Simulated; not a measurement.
# How long does CAM-B3LYP take for CH2ClF2NSi?

CH2ClF2NSi has 8 atoms, and is taken here with a charge of +1 and with spin multiplicity 2. A run at the CAM-B3LYP/cc-pVDZ level (102 basis functions) needed 6.5 s, on 4 threads of an Arm Neoverse V2. Every run below took under ten seconds.

Neighbour distances include: Si–Cl 2.03 Å, Si–F 1.59 Å, Si–N 1.70 Å, C–F 1.33 Å. Single points, run with an electronic-structure code. Settings: unrestricted. Hardware for each run: 4 threads of an Arm Neoverse V2.

| Method | Basis | Energy (hartree) | Wall time | Notes |
| --- | --- | --- | --- | --- |
| RPBE | 6-31++G** (128 functions) | −1043.04913 | 7.0 s |  |
| CAM-B3LYP | cc-pVDZ (102 functions) | −1043.08422 | 6.5 s | also forces |

No ratio is drawn from the two times, since the runs differ in settings.

The CAM-B3LYP/cc-pVDZ run was launched with `dft run in.yaml --threads 4 --pin off --events-out ev --progress --plain --max-ram 10444MiB`.

Each time is the wall time of a single run on a host shared with other jobs, which makes it rough. The program was a development build of December 2026, and later builds may differ in speed. Unless noted, its times include a search for a lower state from other starts. The results hold for the settings shown, and need not be converged.
